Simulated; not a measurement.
# CH4Cl2GeO2 at 8 levels of theory: results, times and hardware

CH4Cl2GeO2 (SMILES C[O][Ge]([OH])([Cl])[Cl]) has 10 atoms, and is taken here as neutral and with spin multiplicity 1. A run at the CCSD(T)/def2-TZVPP level (281 basis functions) needed 16 s, on one NVIDIA H100 GPU and 2 threads of an AMD EPYC 7R13 (Zen 3). Every run below took under a minute.

Neighbour distances include: Ge–Cl 2.12 to 2.13 Å, Ge–O 1.74 to 1.75 Å, C–O 1.42 Å, O–H 0.96 Å. Single points, computed with an electronic-structure code. Each run used one NVIDIA H100 GPU and 2 threads of an AMD EPYC 7R13 (Zen 3).

| Method | Basis | Energy (hartree) | Correlation energy (hartree) | HOMO–LUMO gap (eV) | Dipole (D) | Wall time | Notes |
| --- | --- | --- | --- | --- | --- | --- | --- |
| PBE-D4 | def2-TZVPP (281 functions) | −3187.71853 | – | 5.09 | 2.16 | 12 s | also forces |
| r²SCAN-D4 | def2-TZVPP (281 functions) | −3188.45294 | – | 5.76 | 2.23 | 15 s | also forces |
| PBE0-D4 | def2-TZVPP (281 functions) | −3187.85005 | – | 7.76 | – | 14 s |  |
| ωB97M-V | def2-TZVPP (281 functions) | −3188.39281 | – | 12.19 | 2.18 | 11 s | also forces |
| ωB97X-V | def2-TZVPP (281 functions) | −3188.22680 | – | 12.49 | – | 14 s |  |
| B2PLYP | def2-TZVPP (281 functions) | −3187.85668 | – | – | – | 11 s | 22 frozen orbitals |
| MP2 | def2-QZVPP (520 functions) | −3186.24455 | −1.62410 | – | – | 14 s | 22 frozen orbitals |
| CCSD(T) | def2-TZVPP (281 functions) | −3185.90657 | −1.36270 | – | – | 16 s | 22 frozen orbitals |

No ratio to PBE-D4/def2-TZVPP is drawn for the higher levels, because of different settings or a GPU on a shared host. A busy host probably lengthened these runs.

The CCSD(T)/def2-TZVPP run was launched with `dft run in.yaml --threads 2 --pin off --events-out ev --progress --plain --max-ram 32768MiB --backend cuda --devices 0, --max-vram 18GiB`.

Each time is the wall time of a single run on a host shared with other jobs, which makes it rough. Other jobs may have used the GPU too. The program was a development build of December 2026, and later builds may differ in speed. Unless noted, its times include a search for a lower state from other starts. The results hold for the settings shown, and need not be converged.
